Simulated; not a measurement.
# Timings for Nb5: PBE, CCSD(T) and more

Nb5 has 5 atoms, and is taken here with a charge of +1 and with spin multiplicity 1. A run at the CCSD(T)/def2-SVP level (155 basis functions) took 6.1 min, on 4 threads of an Arm Neoverse V1, building on an earlier run. Every run below took under ten minutes.

Neighbour distances: Nb–Nb 2.19 to 2.77 Å. Single points, run with an electronic-structure code. Settings: no search from other starts. Each one ran with 4 threads of an Arm Neoverse V1.

| Method | Basis | Energy (hartree) | Correlation energy (hartree) | HOMO–LUMO gap (eV) | Wall time | Notes |
| --- | --- | --- | --- | --- | --- | --- |
| LDA | def2-TZVP (200 functions) | −284.04407 | – | 0.46 | 2.5 s | core potential; started from an earlier run |
| PBE-D4 | def2-TZVP (200 functions) | −284.68068 | – | 0.48 | 4.5 s | core potential; started from an earlier run |
| r²SCAN-D4 | def2-TZVP (200 functions) | −284.63601 | – | 0.68 | 11 s | core potential; started from an earlier run |
| HF | STO-3G (135 functions) | −18579.55352 | – | 6.24 | 26 s |  |
| PBE0-D4 | def2-TZVP (200 functions) | −284.40658 | – | 1.79 | 9.0 s | core potential; started from an earlier run |
| MP2 | def2-TZVP (200 functions) | −283.67190 | −2.53683 | – | 35 s | no frozen orbitals; core potential; started from an earlier run |
| RPA@PBE | def2-TZVP (200 functions) | −283.90273 | −2.87085 | – | 12 s | no frozen orbitals; core potential; started from an earlier run |
| CCSD(T) | def2-SVP (155 functions) | −282.93761 | −1.88648 | – | 6.1 min | no frozen orbitals; core potential; started from an earlier run |

No ratio to PBE-D4/def2-TZVP is drawn for the higher levels, because of different settings or a start from an earlier run. The T1 diagnostic reaches 0.073, so coupled cluster is less dependable here than usual.

The CCSD(T)/def2-SVP run was launched with `dft run in.yaml --threads 4 --pin off --events-out ev --progress --plain --max-ram 4787MiB`.

Times are wall-clock times, each measured once on a host shared with other jobs, which makes it rough. The program was a development build of December 2026, and later builds may differ in speed. The results hold for the settings shown, and need not be converged.
